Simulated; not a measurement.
# C2H2SiZn2: results and run times by method

C2H2SiZn2 (SMILES C1=[Si]2[Zn][Zn][CH]12) has 7 atoms, and is taken here as neutral and with spin multiplicity 1. A run at the r²SCAN-D4/def2-SVP level (118 basis functions) finished in 2.8 s, on 2 threads of an Arm Neoverse V2. Every run below took under ten seconds.

Neighbour distances include: Zn–Zn 2.61 Å, Zn–Si 2.40 Å, Zn–C 2.37 Å, Si–C 1.86 to 1.94 Å. Single points, computed with an electronic-structure code. Each run used 2 threads of an Arm Neoverse V2.

| Method | Basis | Energy (hartree) | Wall time | Notes |
| --- | --- | --- | --- | --- |
| r²SCAN-D4 | def2-SVP (118 functions) | −3924.82955 | 2.8 s | no search from other starts |
| HF | STO-3G (57 functions) | −3875.96955 | 4.8 s |  |

No ratio is drawn from the two times, since the runs differ in settings.

The r²SCAN-D4/def2-SVP run was launched with `dft run input.yaml --threads 2 --pin off --max-ram 4350MiB --events-out events.jsonl --progress --plain --runs-dir runs`.

Each time is the wall time of a single run on a shared host, where other jobs can slow it. The program was a development build of December 2026, and later builds may differ in speed. Unless noted, its times include a search for a lower state from other starts. Results belong to these settings; their convergence is not shown here.
